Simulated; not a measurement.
BSi2H2OCl at 2 levels of theory: results, times and hardware

BSi2H2OCl (SMILES Cl.O=B[Si]#[SiH]) has 7 atoms, and is taken here as neutral and with spin multiplicity 1. A run at the r²SCAN-D4/def2-SVP level (92 basis functions) needed 2.9 s, on 1 thread of an Arm Neoverse V1. Every run below took under ten seconds.

Neighbour distances include: Si–Si 2.23 Å, B–Si 1.93 Å, B–O 1.20 Å, Cl–H 1.28 Å. No bond of normal length joins BSi2HO and HCl, which come within 3.35 Å. Single points, run with an electronic-structure code. Each one ran with 1 thread of an Arm Neoverse V1.

Method     Basis                    Energy (hartree)  Wall time  Notes
r²SCAN-D4  def2-SVP (92 functions)  −1139.86560       2.9 s      no search from other starts
HF         STO-3G (39 functions)    −1125.05444       0.32 s

No cost ratio is given, since the runs differ in settings.

The r²SCAN-D4/def2-SVP run was launched with:
    dft run input.yaml --threads 1 --pin off --max-ram 2610MiB --events-out events.jsonl --progress --plain --runs-dir runs

Each time is the wall time of a single run on a shared host, where other jobs can slow it. The times of the program are those of a development build of December 2026. Unless noted, its times include a search for a lower state from other starts. Results belong to these settings; their convergence is not shown here.
